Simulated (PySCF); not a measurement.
# How long does PBE0 take for C2H3F2O2?

C2H3F2O2 (SMILES [O-]C(O)C(F)F) has 9 atoms, and is taken here with a charge of −1 and with spin multiplicity 1. An NMR calculation at the PBE0/pcSseg-1 level (117 basis functions) needed 5.9 s in PySCF, on 1 thread of an Arm Neoverse V1. Every run below took under a minute.

Neighbour distances include: C–F 1.37 to 1.38 Å, C–O 1.30 to 1.47 Å, C–C 1.54 Å, O–H 0.97 Å. NMR calculation, run with PySCF 2.14.0 (with in-house routines). Settings: pcSseg-1 (117 functions); density fitting. PBE0 took 5.9 s on 1 thread of an Arm Neoverse V1. Result: mean C shielding 68.3 ppm, mean H shielding 28.59 ppm, HOMO–LUMO gap 6.97 eV.

The geometry is the same as above. Single point with fields on a grid, run with PySCF 2.14.0 (with in-house routines). Settings: ma-def2-TZVP (228 functions); density fitting. ωB97X-D3(BJ) took 13 s on 1 thread of an Arm Neoverse V1. Result: energy −428.43687 hartree, HOMO–LUMO gap 8.03 eV.

Each time is the wall time of a single run on a host shared with other jobs, which makes it rough. Results belong to these settings; their convergence is not shown here.
